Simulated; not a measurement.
How long does HSE06 take for Sn2SiN4?

The system is a crystal of composition Sn2SiN4. A run at the HSE06 level (14 atoms, 2×4×2 k mesh) took 67 s, on one NVIDIA H100 GPU and 2 threads of an AMD EPYC 7R13 (Zen 3). Every run below took under five minutes.

Cell: 14 atoms, space group Pm, edges of 8.023, 3.235 and 8.550 Å, angles of 90°, 118.8° and 90°, 13.90 Å³ per atom. Single points with forces, stress and bands on a path, computed with an electronic-structure code. Settings: no spin polarisation. Each run used one NVIDIA H100 GPU and 2 threads of an AMD EPYC 7R13 (Zen 3).

Method  Basis        k mesh  Gap (eV)  Pressure (GPa)  Largest force (eV/Å)  Wall time  Notes
PBE     PAW, 420 eV  4×8×4   0.92      4.7             0.269                 12 s
r²SCAN  PAW, 500 eV  4×8×4   1.27      0.0             0.003                 9.9 s      also fields on a grid
HSE06   PAW, 420 eV  2×4×2   2.17      −1.6            0.223                 67 s
PBE0    PAW, 420 eV  2×4×2   2.89      −1.7            0.231                 68 s       also fields on a grid

No ratio to PBE is drawn for r²SCAN, HSE06 or PBE0, since the runs differ in settings.

Starting cell: 14 atoms, space group Pm, edges of 8.592, 3.262 and 8.360 Å, angles of 90°, 120° and 90°, 14.49 Å³ per atom. Relaxation of cell and atoms, run with an electronic-structure code. Settings: plane waves to 500 eV with PAW; a 4×8×4 k mesh; no spin polarisation. r²SCAN took 30 s on one NVIDIA H100 GPU and 2 threads of an AMD EPYC 7R13 (Zen 3). Result: relaxed volume 14.14 Å³/atom, gap 1.35 eV.

Each time is the wall time of a single run on a host shared with other jobs, which makes it rough. Other jobs may have used the GPU too. The program was a development build of December 2026, and later builds may differ in speed. Gaps are read on the k mesh, which can miss the band edges. The results hold for the settings shown, and need not be converged.
